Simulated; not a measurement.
# The cost of calculations on CH3GeK

CH3GeK (SMILES [CH2]=[GeH][K]) has 6 atoms, and is taken here as neutral and with spin multiplicity 3, which need not be its ground state. A run at the r²SCAN-D4/def2-SVP level (85 basis functions) finished in 2.7 s, on 2 threads of an Intel Xeon at 2.7 GHz. Every run below took under ten seconds.

Neighbour distances: K–Ge 3.20 Å, Ge–C 1.93 Å, Ge–H 1.69 Å, C–H 1.09 Å. Single points, computed with an electronic-structure code. Settings: unrestricted. Each one ran with 2 threads of an Intel Xeon at 2.7 GHz.
- r²SCAN-D4 (def2-SVP, 85 functions; no search from other starts): 2.7 s; energy −2716.31139 hartree
- HF (STO-3G, 39 functions): 0.94 s; energy −2683.87130 hartree

No cost ratio is given, since the runs differ in settings.

The r²SCAN-D4/def2-SVP run was launched with `dft run input.yaml --threads 2 --pin off --max-ram 4350MiB --events-out events.jsonl --progress --plain --runs-dir runs`.

Each time is the wall time of a single run on a shared host, where other jobs can slow it. The times of the program are those of a development build of December 2026. Unless noted, its times include a search for a lower state from other starts. The results hold for the settings shown, and need not be converged.
